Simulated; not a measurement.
# Timings for H3SeS: PBE, CCSD(T) and more

H3SeS has 5 atoms, and is taken here with a charge of +1 and with spin multiplicity 1. A run at the CCSD(T)/def2-TZVPP level (132 basis functions) needed 13 s, on 2 threads of an Arm Neoverse V1. Every run below took under a minute.

Neighbour distances: Se–S 2.19 Å, Se–H 1.48 Å, S–H 1.35 Å. Single points, computed with an electronic-structure code. Settings: def2-TZVPP (132 functions). Each run used 2 threads of an Arm Neoverse V1.

| Method | Energy (hartree) | Correlation energy (hartree) | HOMO–LUMO gap (eV) | Wall time | Notes |
| --- | --- | --- | --- | --- | --- |
| PBE-D4 | −2800.72179 | – | – | 1.1 s |  |
| r²SCAN-D4 | −2801.21061 | – | – | 2.7 s |  |
| B3LYP-D4 | −2801.31084 | – | – | 1.6 s |  |
| PBE0-D4 | −2800.82891 | – | 5.89 | 1.7 s |  |
| ωB97M-V | −2801.08182 | – | – | 6.0 s |  |
| CCSD(T) | −2799.34277 | −0.50285 | – | 13 s | 14 frozen orbitals |

At the same numerical settings on the same kind of machine, r²SCAN-D4 took about 2.3 times as long as PBE-D4, ωB97M-V about 5.2 times and CCSD(T) about 11 times.

The CCSD(T) run was launched with `dft run in.yaml --threads 2 --pin off --events-out ev --progress --plain --max-ram 4352MiB`.

Each time is the wall time of a single run on a host shared with other jobs, which makes it rough. The program was a development build of December 2026, and later builds may differ in speed. Unless noted, its times include a search for a lower state from other starts. Results belong to these settings; their convergence is not shown here.
